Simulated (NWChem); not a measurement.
# C3H3OP at 2 levels of theory: results, times and hardware

C3H3OP (SMILES c1cpco1) has 8 atoms, and is taken here as neutral and with spin multiplicity 1. A run at the PBE0/def2-SVP level (89 basis functions) finished in 29 s in NWChem, on 1 thread of an Intel Xeon 6975P-C (Granite Rapids). Every run below took under a minute.

Neighbour distances: C–P 1.71 to 1.77 Å, C–O 1.33 to 1.34 Å, C–C 1.36 Å, C–H 1.07 to 1.08 Å. Single points with forces, computed with NWChem 7.3.0. Each one ran with 1 thread of an Intel Xeon 6975P-C (Granite Rapids).

| Method | Basis | Energy (hartree) | HOMO–LUMO gap (eV) | Dipole (D) | Wall time |
| --- | --- | --- | --- | --- | --- |
| HF | 6-311G** (116 functions) | −530.95406 | – | 1.22 | 28 s |
| PBE0 | def2-SVP (89 functions) | −532.07252 | 6.18 | 1.19 | 29 s |

No ratio is drawn from the two times, since the runs differ in settings.

The PBE0/def2-SVP run was launched with `python run.py`.

Each time is the wall time of a single run on a shared host, where other jobs can slow it. Results belong to these settings; their convergence is not shown here.
